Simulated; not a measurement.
# What HF and r²SCAN cost for KPNH3Se

KPNH3Se has 7 atoms, and is taken here as neutral and with spin multiplicity 1. A run at the r²SCAN-D4/def2-SVP level (103 basis functions) took 2.1 s, on 2 threads of an Arm Neoverse V2. Every run below took under ten seconds.

Neighbour distances include: K–Se 2.93 Å, P–Se 2.12 Å, K–P 3.28 Å, K–N 2.47 Å. No bond of normal length joins KPNHSe, H and H, which come within 0.80 Å. Single points, run with an electronic-structure code. Hardware for each run: 2 threads of an Arm Neoverse V2.
- r²SCAN-D4 (def2-SVP, 103 functions; no search from other starts): 2.1 s; energy −3398.81754 hartree
- HF (STO-3G, 48 functions): 0.22 s; energy −3359.03409 hartree

No ratio is drawn from the two times, since the runs differ in settings.

The r²SCAN-D4/def2-SVP run was launched with `dft run input.yaml --threads 2 --pin off --max-ram 4350MiB --events-out events.jsonl --progress --plain --runs-dir runs`.

Each time is the wall time of a single run on a shared host, where other jobs can slow it. The times of the program are those of a development build of December 2026. Unless noted, its times include a search for a lower state from other starts. Results belong to these settings; their convergence is not shown here.
